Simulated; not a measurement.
# How long does HSE06 take for AgCl?

The system is a periodic cell of composition AgCl. A run at the HSE06 level (64 atoms, 1×1×1 k mesh) needed 97 s, on one NVIDIA H100 GPU and 2 threads of an AMD EPYC 7R13 (Zen 3). Every run below took under five minutes.

Cell: 64 atoms, space group Fm-3m, edges of 10.895 Å, angles of 90°, 20.21 Å³ per atom. Single points with forces, populations and analysis of states, run with an electronic-structure code. Settings: a 1×1×1 k mesh; no spin polarisation. Hardware for each run: one NVIDIA H100 GPU and 2 threads of an AMD EPYC 7R13 (Zen 3).
- PBEsol (plane waves to 420 eV with PAW; also stress): 22 s; gap 0.72 eV
- r²SCAN (plane waves to 500 eV with PAW): 16 s; gap 1.48 eV
- HSE06 (plane waves to 420 eV with PAW; also fields on a grid): 97 s; gap 2.39 eV

No ratio to PBEsol is drawn for r²SCAN or HSE06, since the runs differ in settings. The gap is 1.67 eV wider with HSE06 than with PBEsol.

The HSE06 run was launched with `dft run in.yaml --threads 2 --pin off --max-ram 30400MiB --runs-dir r --events-out ev --progress --plain --backend cuda --devices 0, --max-vram 18GiB`.

Times are wall-clock times, each measured once on a host shared with other jobs, which makes it rough. Other jobs may have used the GPU too. The program was a development build of December 2026, and later builds may differ in speed. Gaps are read on the k mesh, which can miss the band edges. Results belong to these settings; their convergence is not shown here.
